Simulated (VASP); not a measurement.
# What PBEsol and r²SCAN cost for RaTe

The system is a crystal of composition RaTe. A run at the r²SCAN level (2 atoms, 6×6×6 k mesh) finished in 2.5 min in VASP, with 1 MPI rank on an AMD EPYC (Zen 5). Every run below took under five minutes.

Cell: 2 atoms, space group Fm-3m, edges of 5.052 Å, angles of 60°, 45.55 Å³ per atom. Single points with forces and stress, run with VASP 6.6.1. Settings: no spin polarisation. Each one ran with 1 MPI rank on an AMD EPYC (Zen 5).

| Method | Basis | k mesh | Gap (eV) | Pressure (GPa) | Wall time |
| --- | --- | --- | --- | --- | --- |
| PBEsol | PAW (Ra_sv, Te), 500 eV | 9×9×9 | 1.73 | 0.0 | 1.7 min |
| r²SCAN | PAW (Ra_sv, Te), 550 eV | 6×6×6 | 2.16 | 1.6 | 2.5 min |

No ratio is drawn from the two times, since the runs differ in settings. The time of r²SCAN includes a first step with PBE, which took 36 s.

Each step of the r²SCAN run was launched with `mpirun -np 1 vasp_std > vasp.out`.

Each time is the wall time of a single run on a host shared with other jobs, which makes it rough. Gaps are read on the k mesh, which can miss the band edges. Results belong to these settings; their convergence is not shown here.
